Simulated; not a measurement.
# How long does r²SCAN take for BGeSiH7?

BGeSiH7 (SMILES [SiH3][BH2-][GeH2+]) has 10 atoms, and is taken here as neutral and with spin multiplicity 1. A run at the r²SCAN-D4/def2-SVP level (99 basis functions) took 1.0 s, on 2 threads of an Intel Xeon 6975P-C (Granite Rapids). Every run below took under ten seconds.

Neighbour distances include: B–Ge 2.00 Å, B–Si 2.02 Å, Ge–H 1.57 Å, Si–H 1.47 to 1.48 Å. Single points, run with an electronic-structure code. Each one ran with 2 threads of an Intel Xeon 6975P-C (Granite Rapids).
- r²SCAN-D4 (def2-SVP, 99 functions; no search from other starts): 1.0 s; energy −2395.06482 hartree, HOMO–LUMO gap 3.26 eV
- HF (STO-3G, 39 functions): 0.20 s; energy −2365.73544 hartree

No ratio is drawn from the two times, since the runs differ in settings.

The r²SCAN-D4/def2-SVP run was launched with `dft run input.yaml --threads 2 --pin off --max-ram 4350MiB --events-out events.jsonl --progress --plain --runs-dir runs`.

Each time is the wall time of a single run on a host shared with other jobs, which makes it rough. The program was a development build of December 2026, and later builds may differ in speed. Unless noted, its times include a search for a lower state from other starts. Results belong to these settings; their convergence is not shown here.
